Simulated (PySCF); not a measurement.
# What PBE and PBE0 cost for C2H3O5S

C2H3O5S has 11 atoms, and is taken here with a charge of −1 and with spin multiplicity 1. An NMR calculation at the PBE0/pcSseg-1 level (158 basis functions) took 19 s in PySCF, on 1 thread of an Arm Neoverse V1. Every run below took under a minute.

Neighbour distances: S–O 1.44 to 1.53 Å, C–S 1.84 Å, C–O 1.22 to 1.66 Å, C–H 1.09 to 1.11 Å. NMR calculations, computed with PySCF 2.14.0 (with in-house routines). Settings: density fitting. Hardware for each run: 1 thread of an Arm Neoverse V1.

| Method | Basis | Mean C shielding (ppm) | Mean H shielding (ppm) | HOMO–LUMO gap (eV) | Wall time | Notes |
| --- | --- | --- | --- | --- | --- | --- |
| PBE | IGLO-II (207 functions) | 75.4 | 26.33 | 5.96 | 33 s |  |
| PBE0 | pcSseg-1 (158 functions) | 77.3 | 26.17 | 8.37 | 19 s | also field gradients |

No cost ratio is given, since the runs differ in settings.

Each time is the wall time of a single run on a host shared with other jobs, which makes it rough. The results hold for the settings shown, and need not be converged.
